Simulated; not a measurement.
# How long does CCSD(T) take for CHKO?

CHKO has 4 atoms, and is taken here as neutral and with spin multiplicity 1. A run at the CCSD(T)/def2-TZVPP level (109 basis functions) took 18 s, on 1 thread of an Intel Xeon at 2.5 GHz (Skylake/Cascade Lake). Every run below took under a minute.

Neighbour distances: K–C 2.83 Å, C–O 1.13 Å, K–H 2.28 Å. Single points, run with an electronic-structure code. Each run used 1 thread of an Intel Xeon at 2.5 GHz (Skylake/Cascade Lake).
- PBE0 (def2-TZVPD, 122 functions; also forces): 6.6 s; energy −713.53978 hartree, HOMO–LUMO gap 3.14 eV, dipole 8.17 D
- CCSD(T) (def2-TZVPP, 109 functions; 7 frozen orbitals): 18 s; energy −713.04788 hartree, correlation energy −0.58524 hartree

No cost ratio is given, since the runs differ in settings.

Another geometry was used too. Neighbour distances: K–C 2.85 Å, C–O 1.13 Å, K–H 1.79 Å. Single point, run with an electronic-structure code. Settings: def2-SVP (57 functions); no search from other starts. r²SCAN-D4 took 3.3 s on 1 thread of an Intel Xeon at 2.5 GHz (Skylake/Cascade Lake). Result: energy −713.49674 hartree.

The CCSD(T)/def2-TZVPP run was launched with `dft run input.yaml --threads 1 --pin off --max-ram 2610MiB --events-out events.jsonl --progress --plain --runs-dir runs`.

Each time is the wall time of a single run on a host shared with other jobs, which makes it rough. The times of the program are those of a development build of December 2026. Unless noted, its times include a search for a lower state from other starts. Results belong to these settings; their convergence is not shown here.
